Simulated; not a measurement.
# What LDA and CCSD(T) cost for C2H7BS2

C2H7BS2 (SMILES CCB(S)S) has 12 atoms, and is taken here as neutral and with spin multiplicity 1. A run at the CCSD(T)/def2-TZVPP level (275 basis functions) needed 3.6 min, on 4 threads of an Arm Neoverse V1. Every run below took under five minutes.

Neighbour distances include: B–S 1.80 Å, C–C 1.52 Å, B–C 1.57 Å, S–H 1.34 Å. Single points, run with an electronic-structure code. Each run used 4 threads of an Arm Neoverse V1.

| Method | Basis | Energy (hartree) | Correlation energy (hartree) | HOMO–LUMO gap (eV) | Dipole (D) | Wall time | Notes |
| --- | --- | --- | --- | --- | --- | --- | --- |
| LDA | def2-TZVPP (275 functions) | −898.00050 | – | 4.73 | – | 1.8 s |  |
| BLYP-D4 | def2-TZVPP (275 functions) | −901.74152 | – | 4.83 | – | 2.8 s |  |
| B97M-V | def2-TZVPP (275 functions) | −901.60809 | – | 5.56 | – | 12 s |  |
| r²SCAN-D4 | def2-TZVPP (275 functions) | −901.67373 | – | 5.38 | 0.54 | 6.0 s | also forces |
| BHLYP-D4 | def2-TZVPP (275 functions) | −901.73529 | – | 9.01 | – | 5.5 s |  |
| HSE06-D4 | def2-TZVPP (275 functions) | −901.36662 | – | 6.12 | – | 7.0 s |  |
| PBE0-D4 | def2-TZVPP (275 functions) | −901.38912 | – | 6.90 | – | 4.3 s |  |
| B2PLYP | def2-TZVPP (275 functions) | −901.43198 | – | – | – | 7.0 s | 13 frozen orbitals |
| MP2 | def2-QZVPP (521 functions) | −900.58536 | −0.86972 | – | – | 36 s | 13 frozen orbitals |
| RPA@PBE | def2-TZVPP (275 functions) | −901.01967 | −1.38693 | – | – | 6.5 s | 13 frozen orbitals |
| CCSD(T) | def2-TZVPP (275 functions) | −900.60073 | −0.91197 | – | – | 3.6 min | 13 frozen orbitals |

On like hardware and at like settings, B2PLYP/def2-TZVPP took about 3.9 times as long as LDA/def2-TZVPP, RPA@PBE/def2-TZVPP about 3.6 times and CCSD(T)/def2-TZVPP about 120 times. No ratio to LDA/def2-TZVPP is drawn for r²SCAN-D4/def2-TZVPP or MP2/def2-QZVPP, since the runs differ in settings.

The CCSD(T)/def2-TZVPP run was launched with `dft run in.yaml --threads 4 --pin off --events-out ev --progress --plain --max-ram 10444MiB`.

Times are wall-clock times, each measured once on a host shared with other jobs, which makes it rough. The times of the program are those of a development build of December 2026. Unless noted, its times include a search for a lower state from other starts. The results hold for the settings shown, and need not be converged.
